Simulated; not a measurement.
# CH8InSi2 at 2 levels of theory: results, times and hardware

CH8InSi2 (SMILES C[SiH]([SiH3])[InH+]) has 12 atoms, and is taken here with a charge of +1 and with spin multiplicity 1. A run at the r²SCAN-D4/def2-SVP level (116 basis functions) needed 1.3 s, on 2 threads of an Intel Xeon 6975P-C (Granite Rapids). Every run below took under ten seconds.

Neighbour distances include: In–Si 2.90 Å, Si–Si 2.40 Å, Si–C 1.91 Å, In–H 1.94 Å. Single points, run with an electronic-structure code. Each run used 2 threads of an Intel Xeon 6975P-C (Granite Rapids).
- r²SCAN-D4 (def2-SVP, 116 functions; no search from other starts; core potential): 1.3 s; energy −811.53527 hartree, HOMO–LUMO gap 3.70 eV
- HF (STO-3G, 58 functions): 0.40 s; energy −6295.99370 hartree

No ratio is drawn from the two times, since the runs differ in settings.

The r²SCAN-D4/def2-SVP run was launched with `dft run input.yaml --threads 2 --pin off --max-ram 4350MiB --events-out events.jsonl --progress --plain --runs-dir runs`.

Each time is the wall time of a single run on a host shared with other jobs, which makes it rough. The times of the program are those of a development build of December 2026. Unless noted, its times include a search for a lower state from other starts. Results belong to these settings; their convergence is not shown here.
